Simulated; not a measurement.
Timings for CH2As: PBE, CCSDT(Q) and more

CH2As has 4 atoms, and is taken here with a charge of +1 and with spin multiplicity 3, which need not be its ground state. A run at the CCSDT(Q)/cc-pVDZ level (51 basis functions) needed 94 s, on 1 thread of an AMD EPYC. Every run below took under five minutes.

Neighbour distances: C–As 1.80 Å, As–H 1.50 Å. Single points, run with an electronic-structure code. Hardware for each run: 1 thread of an AMD EPYC.

Method    Basis                   Energy (hartree)  Correlation energy (hartree)  Wall time  Notes
PBE       cc-pVDZ (51 functions)  −2274.19737       –                             11 s       unrestricted
revPBE    cc-pVDZ (51 functions)  −2274.40752       –                             11 s       unrestricted
r²SCAN    cc-pVDZ (51 functions)  −2274.56047       –                             32 s       unrestricted; also forces
HF        cc-pVDZ (51 functions)  −2272.72657       –                             8.5 s      unrestricted
B3LYP     cc-pVDZ (51 functions)  −2274.62484       –                             24 s       unrestricted
HSE06     cc-pVDZ (51 functions)  −2274.26540       –                             17 s       unrestricted
PBE0      cc-pVDZ (51 functions)  −2274.26578       –                             21 s       unrestricted; also forces
B2PLYP    cc-pVDZ (51 functions)  −2274.11572       –                             17 s       15 frozen orbitals; unrestricted
MP2       cc-pVDZ (51 functions)  −2272.88214       −0.19383                      17 s       10 frozen orbitals; restricted open-shell; also forces
RPA@PBE   cc-pVDZ (51 functions)  −2273.02310       −0.34952                      19 s       15 frozen orbitals; unrestricted
CCSD      cc-pVDZ (51 functions)  −2272.91713       −0.19056                      54 s       15 frozen orbitals; unrestricted
CCSD(T)   cc-pVDZ (51 functions)  −2272.92505       −0.19848                      54 s       15 frozen orbitals; unrestricted; also forces
CCSDT     STO-3G (25 functions)   −2247.49185       −0.09093                      37 s       no frozen orbitals; unrestricted; no search from other starts
CCSDT(Q)  cc-pVDZ (51 functions)  −2272.92928       −0.20270                      94 s       15 frozen orbitals; unrestricted

No ratio to PBE/cc-pVDZ is drawn for the higher levels, because of different settings or searches for a lower state. ⟨S²⟩ of the unrestricted determinant reaches 2.70, against 2.00 for a pure spin state. CCSDT(Q)/cc-pVDZ lies 4.23 millihartree below CCSD(T)/cc-pVDZ. The T1 diagnostic reaches 0.078, so coupled cluster is less dependable here than usual. A busy host probably lengthened the run of CCSD/cc-pVDZ.

The CCSDT(Q)/cc-pVDZ run was launched with:
    dft run in.yaml --threads 1 --pin off --events-out ev --progress --plain --max-ram 2393MiB

Times are wall-clock times, each measured once on a shared host, where other jobs can slow it. The times of the program are those of a development build of December 2026. Unless noted, its times include a search for a lower state from other starts. Results belong to these settings; their convergence is not shown here.
